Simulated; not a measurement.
# How long does r²SCAN take for Si3H4ClF?

Si3H4ClF (SMILES F[SiH2][Si][SiH2]Cl) has 9 atoms, and is taken here as neutral and with spin multiplicity 1. A run at the r²SCAN-D4/def2-SVP level (106 basis functions) finished in 2.1 s, on 1 thread of an Intel Xeon 6975P-C (Granite Rapids).

Neighbour distances: Si–Cl 2.11 Å, Si–Si 2.30 to 2.32 Å, Si–F 1.63 Å, Si–H 1.47 Å. Single points, run with an electronic-structure code. Each one ran with 1 thread of an Intel Xeon 6975P-C (Granite Rapids).
- r²SCAN-D4 (def2-SVP, 106 functions; no search from other starts): 2.1 s; energy −1430.29467 hartree, HOMO–LUMO gap 1.63 eV
- HF (STO-3G, 45 functions): 0.24 s; energy −1411.75406 hartree

No ratio is drawn from the two times, since the runs differ in settings.

The r²SCAN-D4/def2-SVP run was launched with `dft run input.yaml --threads 1 --pin off --max-ram 2610MiB --events-out events.jsonl --progress --plain --runs-dir runs`.

Each time is the wall time of a single run on a host shared with other jobs, which makes it rough. The program was a development build of December 2026, and later builds may differ in speed. Unless noted, its times include a search for a lower state from other starts. The results hold for the settings shown, and need not be converged.
